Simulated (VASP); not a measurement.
# What PBEsol and HSE06 cost for Mg8Se3S5

The system is a periodic cell of composition Mg8Se3S5. A run at the HSE06 level (64 atoms, 1×1×1 k mesh) finished in 12 min in VASP, on one NVIDIA H100 GPU and 4 MPI ranks on an AMD EPYC 7R13 (Zen 3).

Cell: 64 atoms, space group P1, edges of 10.573 Å, angles of 90°, 18.47 Å³ per atom. Single points with forces and stress, computed with VASP 6.6.1. Settings: plane waves to 520 eV with PAW (Mg, S, Se); no spin polarisation.
- PBEsol (1×1×1 shifted mesh; symmetry off; also fields on a grid): 17 min with 1 MPI rank on an Intel Xeon Platinum 8375C (Ice Lake); gap 2.93 eV, pressure −0.1 GPa, largest force 0.024 eV/Å
- HSE06 (1×1×1 mesh; PRECFOCK = Fast): 12 min on one NVIDIA H100 GPU and 4 MPI ranks on an AMD EPYC 7R13 (Zen 3); gap 3.22 eV, pressure 0.6 GPa, largest force 0.037 eV/Å

No ratio is drawn from the two times, since the runs differ in hardware and settings. The time of HSE06 includes a first step with PBE, which took 3.5 min. A busy host probably lengthened the run of HSE06.

Each step of the HSE06 run was launched with `mpirun -np 4 vasp_gam > vasp.out`.

Times are wall-clock times, each measured once on a host shared with other jobs, which makes it rough. Other jobs may have used the GPU too. Gaps are read on the k mesh, which can miss the band edges. The results hold for the settings shown, and need not be converged.
